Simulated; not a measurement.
# What PBE0 and CCSD(T) cost for GaSiH4Br

GaSiH4Br (SMILES [GaH2][SiH2]Br) has 7 atoms, and is taken here as neutral and with spin multiplicity 1. A run at the CCSD(T)/def2-TZVP level (157 basis functions) took 23 s, on 2 threads of an Intel Xeon 6975P-C (Granite Rapids).

Neighbour distances: Si–Br 2.28 Å, Ga–Si 2.39 Å, Ga–H 1.57 Å, Si–H 1.49 Å. Single points, run with an electronic-structure code. Hardware for each run: 2 threads of an Intel Xeon 6975P-C (Granite Rapids).

| Method | Basis | Energy (hartree) | Correlation energy (hartree) | HOMO–LUMO gap (eV) | Dipole (D) | Wall time | Notes |
| --- | --- | --- | --- | --- | --- | --- | --- |
| PBE0 | def2-TZVPD (190 functions) | −4790.26518 | – | 5.29 | 1.78 | 7.5 s | also forces |
| CCSD(T) | def2-TZVP (157 functions) | −4787.63674 | −0.67110 | – | – | 23 s | 23 frozen orbitals |

No ratio is drawn from the two times, since the runs differ in settings.

The CCSD(T)/def2-TZVP run was launched with `dft run input.yaml --threads 2 --pin off --max-ram 4350MiB --events-out events.jsonl --progress --plain --runs-dir runs`.

Each time is the wall time of a single run on a shared host, where other jobs can slow it. The times of the program are those of a development build of December 2026. Unless noted, its times include a search for a lower state from other starts. The results hold for the settings shown, and need not be converged.
